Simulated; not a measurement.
# What PBE and PBE0 cost for C2H6GaN

C2H6GaN (SMILES [CH2]1N[CH2][GaH]1) has 10 atoms, and is taken here as neutral and with spin multiplicity 1. A geometry optimisation at the PBE0-D4/def2-TZVP level (177 basis functions) finished in 22 s, on 4 threads of an Arm Neoverse V2.

Neighbour distances at the start include: Ga–C 2.02 Å, C–N 1.47 Å, Ga–H 1.58 Å, N–H 1.03 Å. Geometry optimisation, computed with an electronic-structure code. Settings: def2-TZVP (177 functions). PBE0-D4 took 22 s on 4 threads of an Arm Neoverse V2. Result: energy −2059.00547 hartree, dipole 1.12 D.

Neighbour distances at the start include: Ga–C 2.29 to 2.35 Å, C–N 1.41 to 1.45 Å, Ga–H 1.63 Å, N–H 1.08 Å. Geometry optimisation, computed with an electronic-structure code. Settings: def2-SVP (104 functions). PBE-D4 took 36 s on 4 threads of an Arm Neoverse V2. Result: energy −2058.55357 hartree, dipole 0.90 D.

The PBE0-D4/def2-TZVP run was launched with `dft run in.yaml --threads 4 --pin off --events-out ev --progress --plain --max-ram 10444MiB`.

Each time is the wall time of a single run on a shared host, where other jobs can slow it. The times of the program are those of a development build of December 2026. Unless noted, its times include a search for a lower state from other starts. The results hold for the settings shown, and need not be converged.
